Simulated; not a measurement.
Timings for Ga2H4F2: MP2 and CCSD(T)

Ga2H4F2 has 8 atoms, and is taken here as neutral and with spin multiplicity 1. A run at the CCSD(T)/def2-SVP level (112 basis functions) needed 13 s, on 2 threads of an Arm Neoverse V2. Every run below took under a minute.

Neighbour distances: Ga–Ga 2.77 Å, Ga–F 1.75 to 1.96 Å, Ga–H 1.54 to 1.79 Å. Single points, computed with an electronic-structure code. Each one ran with 2 threads of an Arm Neoverse V2.

Method   Basis                       Energy (hartree)  Correlation energy (hartree)  Wall time  Notes
MP2      def2-TZVPP (214 functions)  −4048.86962       −0.98344                      4.5 s      20 frozen orbitals
CCSD(T)  def2-SVP (112 functions)    −4047.97831       −0.84348                      13 s       20 frozen orbitals

No ratio is drawn from the two times, since the runs differ in settings.

The CCSD(T)/def2-SVP run was launched with:
    dft run input.yaml --threads 2 --pin off --max-ram 5220MiB --events-out events.jsonl --progress --plain --runs-dir runs

Times are wall-clock times, each measured once on a host shared with other jobs, which makes it rough. The program was a development build of December 2026, and later builds may differ in speed. Unless noted, its times include a search for a lower state from other starts. The results hold for the settings shown, and need not be converged.
